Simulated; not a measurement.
# NbSi17N24 at 3 levels of theory: results, times and hardware

The system is a supercell of composition NbSi17N24 with a charge of +1 per cell. A run at the HSE06 level (42 atoms, 1×1×1 shifted k mesh) took 11 s, on 8 threads of an AMD EPYC 9R45 (Zen 5), building on an earlier run. Every run below took under a minute.

Cell: 42 atoms, edges of 7.663, 7.663 and 8.778 Å, angles of 90°, 90° and 120°, 10.63 Å³ per atom. Single points with forces, computed with an electronic-structure code. Settings: no spin polarisation. Hardware for each run: 8 threads of an AMD EPYC 9R45 (Zen 5).
- PBE (plane waves to 420 eV with PAW (an earlier set); 2×2×2 shifted mesh; started from an earlier run; also populations and analysis of states): 3.1 s; gap 2.46 eV, largest force 0.183 eV/Å
- r²SCAN (plane waves to 500 eV with PAW (an earlier set); 1×1×1 shifted mesh): 2.4 s; gap 3.01 eV, largest force 0.138 eV/Å
- HSE06 (plane waves to 420 eV with PAW (an earlier set); 1×1×1 shifted mesh; started from an earlier run; also populations and analysis of states): 11 s; gap 3.98 eV, largest force 0.331 eV/Å

No ratio to PBE is drawn for r²SCAN or HSE06, since the runs differ in settings.

The HSE06 run was launched with `dft run input.yaml --threads 8 --pin off --max-ram 18841MiB --backend cpu --events-out ev --progress --plain --runs-dir out`.

Times are wall-clock times, each measured once on a host shared with other jobs, which makes it rough. The program was a development build of December 2026, and later builds may differ in speed. Gaps lie between the cell's highest filled and lowest empty level on the k mesh. The 1×1×1 mesh is coarse, and a denser one would cost more. The results hold for the settings shown, and need not be converged.
